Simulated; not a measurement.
# What PBE and CCSD(T) cost for Tl2F

Tl2F has 3 atoms, and is taken here as neutral and with spin multiplicity 2. A run at the CCSD(T)/def2-TZVPP level (131 basis functions) finished in 13 s, on 4 threads of an Arm Neoverse V2, building on an earlier run. Every run below took under a minute.

Neighbour distances: Tl–Tl 3.36 Å, Tl–F 2.32 Å. Single points, run with an electronic-structure code. Settings: unrestricted; no search from other starts; core potential; started from an earlier run. Hardware for each run: 4 threads of an Arm Neoverse V2.

| Method | Basis | Energy (hartree) | Correlation energy (hartree) | Wall time | Notes |
| --- | --- | --- | --- | --- | --- |
| PBE-D4 | def2-TZVP (131 functions) | −444.98555 | – | 1.6 s |  |
| B97M-V | def2-TZVP (131 functions) | −444.95380 | – | 5.5 s |  |
| r²SCAN-D4 | def2-TZVP (131 functions) | −445.12106 | – | 4.0 s |  |
| B3LYP-D4 | def2-TZVP (131 functions) | −445.13577 | – | 2.3 s |  |
| BHLYP-D4 | def2-TZVP (131 functions) | −444.71639 | – | 2.1 s |  |
| HSE06-D4 | def2-TZVP (131 functions) | −444.89591 | – | 2.0 s |  |
| B2PLYP | def2-TZVP (131 functions) | −444.49729 | – | 3.0 s | 9 frozen orbitals |
| MP2 | def2-TZVP (131 functions) | −443.56238 | −0.98119 | 1.4 s | 9 frozen orbitals |
| RPA@PBE | def2-TZVP (131 functions) | −443.81351 | −1.28877 | 3.0 s | 9 frozen orbitals |
| CCSD(T) | def2-TZVPP (131 functions) | −443.53058 | −0.94938 | 13 s | 9 frozen orbitals |

No ratio to PBE-D4/def2-TZVP is drawn for the higher levels, because of different settings or a start from an earlier run.

The CCSD(T)/def2-TZVPP run was launched with `dft run in.yaml --threads 4 --pin off --events-out ev --progress --plain --max-ram 3916MiB`.

Each time is the wall time of a single run on a shared host, where other jobs can slow it. The program was a development build of December 2026, and later builds may differ in speed. Results belong to these settings; their convergence is not shown here.
